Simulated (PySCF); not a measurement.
Timings for C9H5F3: KT3 and B3LYP

C9H5F3 (SMILES C#CC1=CC(=C)C(C(F)(F)F)=C1) has 17 atoms, and is taken here as neutral and with spin multiplicity 1. A run at the B3LYP/def2-SVP level (193 basis functions) needed 17 s in PySCF, on 1 thread of an Arm Neoverse V1. Every run below took under a minute.

Neighbour distances: C–F 1.34 to 1.35 Å, C–C 1.20 to 1.48 Å, C–H 1.05 to 1.08 Å. Single point, computed with PySCF 2.14.0 (with in-house routines). Settings: def2-SVP (193 functions); density fitting; continuum solvent, chloroform. B3LYP took 17 s on 1 thread of an Arm Neoverse V1. Result: energy −644.91242 hartree, HOMO–LUMO gap 3.79 eV, dipole 2.74 D.

The geometry is the same as above. NMR calculation with field gradients, computed with PySCF 2.14.0 (with in-house routines). Settings: pcSseg-1 (229 functions); density fitting; continuum solvent, chloroform. KT3 took 35 s on 1 thread of an Arm Neoverse V1. Result: mean C shielding 66.2 ppm, mean H shielding 25.61 ppm, HOMO–LUMO gap 2.41 eV.

Each time is the wall time of a single run on a host shared with other jobs, which makes it rough. The results hold for the settings shown, and need not be converged.
